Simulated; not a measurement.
# CmMnC2 at 2 levels of theory: results, times and hardware

The system is a crystal of composition CmMnC2. A run at the HSE06 level (4 atoms, 6×6×6 k mesh) needed 2.2 min, on 2 threads of an Intel Xeon 6975P-C (Granite Rapids), building on an earlier run. Every run below took under five minutes.

Cell: 4 atoms, space group Amm2, edges of 3.755, 3.846 and 3.846 Å, angles of 74.1°, 90° and 90°, 13.36 Å³ per atom. Single points with forces, stress and populations, run with an electronic-structure code. Settings: plane waves to 420 eV with PAW. Each run used 2 threads of an Intel Xeon 6975P-C (Granite Rapids).
- PBE+U (8×8×8 mesh; U = 4 eV on Cm; no spin polarisation): 18 s; no gap, pressure −8.0 GPa, largest force 0.787 eV/Å
- HSE06 (6×6×6 mesh; spin-polarised; started from an earlier run; also fields on a grid): 2.2 min; no gap, pressure 2.3 GPa, largest force 0.470 eV/Å, net moment 4.31 μB

No ratio is drawn from the two times, since the runs differ in settings.

The HSE06 run was launched with `dft run input.yaml --threads 2 --pin off --max-ram 3072MiB --backend cpu --events-out ev --progress --plain --runs-dir out`.

Times are wall-clock times, each measured once on a host shared with other jobs, which makes it rough. The times of the program are those of a development build of December 2026. With spin, its times can include a search for a lower state. Some runs may not have reached the lowest state. Results belong to these settings; their convergence is not shown here.
